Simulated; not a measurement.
# How long does RPA@PBE take for Al7As7H20?

Al7As7H20 has 34 atoms, and is taken here as neutral and with spin multiplicity 1. A run at the RPA@PBE/def2-SVP level (450 basis functions) took 23 s, on one NVIDIA H100 GPU and 2 threads of an AMD EPYC 7R13 (Zen 3), building on an earlier run.

Neighbour distances: Al–As 2.46 to 2.57 Å, As–H 1.53 Å, Al–H 1.60 to 1.61 Å. Single points, computed with an electronic-structure code. Settings: no search from other starts. Each one ran with one NVIDIA H100 GPU and 2 threads of an AMD EPYC 7R13 (Zen 3).

| Method | Basis | Energy (hartree) | Correlation energy (hartree) | HOMO–LUMO gap (eV) | Dipole (D) | Wall time | Notes |
| --- | --- | --- | --- | --- | --- | --- | --- |
| PBE-D4 | def2-SVP (450 functions) | −17354.74146 | – | 3.48 | – | 14 s | density fitting; started from an earlier run |
| r²SCAN-D4 | def2-TZVP (715 functions) | −17360.33989 | – | 3.83 | 12.33 | 21 s | density fitting; started from an earlier run; also forces |
| HF | 6-31G (320 functions) | −17342.00776 | – | 10.56 | – | 20 s |  |
| B3LYP-D4 | 6-31G (320 functions) | −17358.26970 | – | 5.07 | – | 17 s |  |
| PBE0-D3(BJ)-ATM | pcseg-2 (819 functions) | −17358.22475 | – | – | – | 19 s | density fitting |
| MP2 | def2-SVP (450 functions) | −17344.48967 | −2.17386 | – | – | 18 s | 98 frozen orbitals; started from an earlier run |
| RPA@PBE | def2-SVP (450 functions) | −17345.62220 | −3.51028 | – | – | 23 s | 98 frozen orbitals; started from an earlier run |

No ratio to PBE-D4/def2-SVP is drawn for the higher levels, since the runs differ in settings. A busy host probably lengthened these runs.

The RPA@PBE/def2-SVP run was launched with `dft run in.yaml --threads 2 --pin off --events-out ev --progress --plain --max-ram 32768MiB --backend cuda --devices 0, --max-vram 18GiB`.

Each time is the wall time of a single run on a shared host, where other jobs can slow it. Other jobs may have used the GPU too. The times of the program are those of a development build of December 2026. Results belong to these settings; their convergence is not shown here.
